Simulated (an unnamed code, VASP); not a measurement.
# What PBE and r²SCAN cost for MnPtF6

The system is a crystal of composition MnPtF6. A run at the r²SCAN+U level (8 atoms, 6×6×6 k mesh) finished in 12 min in VASP, with 1 MPI rank on an Intel Xeon Platinum 8559C (Emerald Rapids).

Starting cell: 8 atoms, space group R-3, edges of 5.551 Å, angles of 54.2°, 13.07 Å³ per atom. Relaxation of cell and atoms, computed with the unnamed code. Further output: populations. Settings: plane waves to 420 eV with PAW; a 6×6×6 k mesh; spin-polarised; PBE. Result: relaxed volume 14.41 Å³/atom, gap 0.71 eV, net moment 5.00 μB.

Another cell: 8 atoms, space group R-3, edges of 5.111, 5.111 and 5.602 Å, angles of 117.1°, 90° and 120°, 13.47 Å³ per atom. Single point with forces and stress, run with VASP 6.6.1. Settings: plane waves to 660 eV with PAW (F, Mn_pv, Pt); a 6×6×6 k mesh; no spin polarisation. r²SCAN+U (U = 2.43 eV on Mn) took 12 min with 1 MPI rank on an Intel Xeon Platinum 8559C (Emerald Rapids). Result: no gap, pressure 3.3 GPa, largest force 2.001 eV/Å.

The forces show that the atoms are well away from equilibrium. The time of r²SCAN+U includes a first step with PBE, which took 4.8 min.

Each step of the r²SCAN+U run was launched with `mpirun -np 1 vasp_std > vasp.out`.

Each time is the wall time of a single run on a shared host, where other jobs can slow it. Gaps are read on the k mesh, which can miss the band edges. The results hold for the settings shown, and need not be converged.
